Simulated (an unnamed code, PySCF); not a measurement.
# Timings for C4H7NSSi: r²SCAN, CCSD(T) and more

C4H7NSSi (SMILES Cc1ncc([SiH3])s1) has 14 atoms, and is taken here as neutral and with spin multiplicity 1. A run at the CCSD(T)/def2-SVP level (141 basis functions) took 83 s in the unnamed code, on 2 threads of an AMD EPYC (Zen 3).

Neighbour distances include: C–S 1.74 to 1.76 Å, Si–C 1.87 Å, C–N 1.30 to 1.37 Å, C–C 1.38 to 1.50 Å. Single points, computed with the unnamed code. Each run used 2 threads of an AMD EPYC (Zen 3).

| Method | Basis | Energy (hartree) | Correlation energy (hartree) | Wall time | Notes |
| --- | --- | --- | --- | --- | --- |
| MP2 | def2-TZVPP (337 functions) | −897.69789 | −1.14630 | 42 s | 15 frozen orbitals |
| CCSD(T) | def2-SVP (141 functions) | −897.10074 | −1.02595 | 83 s | 15 frozen orbitals |

No cost ratio is given, since the runs differ in settings.

Another geometry was used too. Neighbour distances include: C–S 1.74 to 1.76 Å, Si–C 1.87 Å, C–N 1.28 to 1.35 Å, C–C 1.36 to 1.48 Å. NMR calculation, computed with PySCF 2.14.0 (with in-house routines). Settings: pcSseg-1 (168 functions); density fitting; continuum solvent, dichloromethane; PBE0. Result: mean C shielding 63.6 ppm, mean H shielding 27.31 ppm, HOMO–LUMO gap 6.09 eV.

Neighbour distances include: C–S 1.74 to 1.76 Å, Si–C 1.87 Å, C–N 1.28 to 1.35 Å, C–C 1.36 to 1.48 Å. Single point, computed with the unnamed code. Settings: def2-SVP (141 functions); no search from other starts. r²SCAN-D4 took 6.9 s on 2 threads of an AMD EPYC (Zen 3). Result: energy −898.52714 hartree, HOMO–LUMO gap 4.57 eV.

The CCSD(T)/def2-SVP run was launched with `dft run input.yaml --threads 2 --pin off --max-ram 5220MiB --events-out events.jsonl --progress --plain --runs-dir runs`.

Each time is the wall time of a single run on a host shared with other jobs, which makes it rough. The times of the unnamed code are those of a development build of December 2026. Unless noted, its times include a search for a lower state from other starts. Results belong to these settings; their convergence is not shown here.
